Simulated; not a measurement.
# Timings for C5H10O2: PBE, CCSD(T) and more

C5H10O2 has 17 atoms, and is taken here with a charge of +1 and with spin multiplicity 2. A run at the CCSD(T)/def2-TZVPP level (357 basis functions) took 2.9 min, on one NVIDIA H100 GPU and 2 threads of an AMD EPYC 7R13 (Zen 3). Every run below took under five minutes.

Neighbour distances: C–O 1.20 to 1.46 Å, C–C 1.52 Å, C–H 1.09 to 1.10 Å. Single points, computed with an electronic-structure code. Settings: unrestricted.

| Method | Basis | Energy (hartree) | Correlation energy (hartree) | Wall time | Hardware | Notes |
| --- | --- | --- | --- | --- | --- | --- |
| PBE-D4 | def2-TZVPP (357 functions) | −346.37920 | – | 9.0 s | 1 × NVIDIA H100 + 2 threads, AMD EPYC 7R13 (Zen 3) |  |
| r²SCAN-D4 | def2-TZVPP (357 functions) | −346.60174 | – | 9.0 s | 1 × NVIDIA H100 + 2 threads, AMD EPYC 7R13 (Zen 3) |  |
| B3LYP-D4 | def2-TZVPP (357 functions) | −346.80748 | – | 5.5 s | 1 × NVIDIA H100 + 2 threads, AMD EPYC 7R13 (Zen 3) |  |
| PBE0-D4 | def2-TZVPP (357 functions) | −346.38906 | – | 4.1 s | 1 × NVIDIA H100 + 2 threads, AMD EPYC 7R13 (Zen 3) |  |
| ωB97M-V | def2-TZVPP (357 functions) | −346.62602 | – | 19 s | 1 × NVIDIA H100 + 2 threads, AMD EPYC 7R13 (Zen 3) |  |
| B2PLYP | def2-TZVPP (357 functions) | −346.48970 | – | 20 s | 1 × NVIDIA H100 + 2 threads, AMD EPYC 7R13 (Zen 3) | 7 frozen orbitals |
| MP2 | def2-QZVPP (699 functions) | −346.06636 | −1.34561 | 29 s | 1 × NVIDIA H100 + 2 threads, AMD EPYC 7R13 (Zen 3) | 7 frozen orbitals |
| RPA@HF | STO-3G (45 functions) | −340.71635 | −0.41225 | 2.9 s | 2 threads, AMD EPYC 7R13 (Zen 3) | 7 frozen orbitals; density fitting |
| CCSD(T) | def2-TZVPP (357 functions) | −346.08215 | −1.37732 | 2.9 min | 1 × NVIDIA H100 + 2 threads, AMD EPYC 7R13 (Zen 3) | 7 frozen orbitals |

No ratio to PBE-D4/def2-TZVPP is drawn for the higher levels, because of different hardware or settings or searches for a lower state. ⟨S²⟩ of the unrestricted determinant reaches 1.04, against 0.75 for a pure spin state.

The CCSD(T)/def2-TZVPP run was launched with `dft run in.yaml --threads 2 --pin off --events-out ev --progress --plain --max-ram 32768MiB --backend cuda --devices 0, --max-vram 18GiB`.

Times are wall-clock times, each measured once on a shared host, where other jobs can slow it. Other jobs may have used the GPU too. The times of the program are those of a development build of December 2026. Unless noted, its times include a search for a lower state from other starts. Results belong to these settings; their convergence is not shown here.
